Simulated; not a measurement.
# Timings for C3H10Ge2: r²SCAN, CCSD(T) and more

C3H10Ge2 (SMILES C1[CH2][GeH2][GeH2][CH2]1) has 15 atoms, and is taken here as neutral and with spin multiplicity 1. A run at the CCSD(T)/def2-SVP level (156 basis functions) needed 53 s, on 4 threads of an Arm Neoverse V1. Every run below took under a minute.

Neighbour distances include: Ge–Ge 2.44 Å, Ge–C 2.00 Å, C–C 1.54 Å, Ge–H 1.54 to 1.55 Å. Single points, computed with an electronic-structure code. Each one ran with 4 threads of an Arm Neoverse V1.
- MP2 (def2-TZVPP, 329 functions; 21 frozen orbitals): 11 s; energy −4271.24651 hartree, correlation energy −1.04572 hartree
- CCSD(T) (def2-SVP, 156 functions; 21 frozen orbitals): 53 s; energy −4270.51899 hartree, correlation energy −0.97333 hartree

No ratio is drawn from the two times, since the runs differ in settings.

Another geometry was used too. Neighbour distances include: Ge–Ge 2.38 Å, Ge–C 1.99 Å, C–C 1.53 Å, Ge–H 1.51 Å. Single point, computed with an electronic-structure code. Settings: def2-SVP (156 functions); no search from other starts. r²SCAN-D4 took 3.3 s on 4 threads of an Arm Neoverse V1. Result: energy −4273.65220 hartree.

The CCSD(T)/def2-SVP run was launched with `dft run input.yaml --threads 4 --pin off --max-ram 7830MiB --events-out events.jsonl --progress --plain --runs-dir runs`.

Each time is the wall time of a single run on a shared host, where other jobs can slow it. The times of the program are those of a development build of December 2026. Unless noted, its times include a search for a lower state from other starts. The results hold for the settings shown, and need not be converged.
